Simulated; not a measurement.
# The cost of calculations on CH2AlBrF

CH2AlBrF (SMILES [F][AlH][CH+]Br) has 6 atoms, and is taken here with a charge of +1 and with spin multiplicity 1. A run at the r²SCAN-D4/def2-SVP level (88 basis functions) needed 0.64 s, on 2 threads of an Intel Xeon 6975P-C (Granite Rapids). Every run below took under ten seconds.

Neighbour distances include: C–Br 1.78 Å, Al–F 1.62 Å, Al–C 2.15 Å, Al–H 1.49 Å. Single points, computed with an electronic-structure code. Hardware for each run: 2 threads of an Intel Xeon 6975P-C (Granite Rapids).

| Method | Basis | Energy (hartree) | HOMO–LUMO gap (eV) | Wall time | Notes |
| --- | --- | --- | --- | --- | --- |
| r²SCAN-D4 | def2-SVP (88 functions) | −2954.83628 | 1.87 | 0.64 s | no search from other starts |
| HF | STO-3G (39 functions) | −2920.08214 | – | 0.12 s |  |

No cost ratio is given, since the runs differ in settings.

The r²SCAN-D4/def2-SVP run was launched with `dft run input.yaml --threads 2 --pin off --max-ram 4350MiB --events-out events.jsonl --progress --plain --runs-dir runs`.

Each time is the wall time of a single run on a host shared with other jobs, which makes it rough. The program was a development build of December 2026, and later builds may differ in speed. Unless noted, its times include a search for a lower state from other starts. Results belong to these settings; their convergence is not shown here.
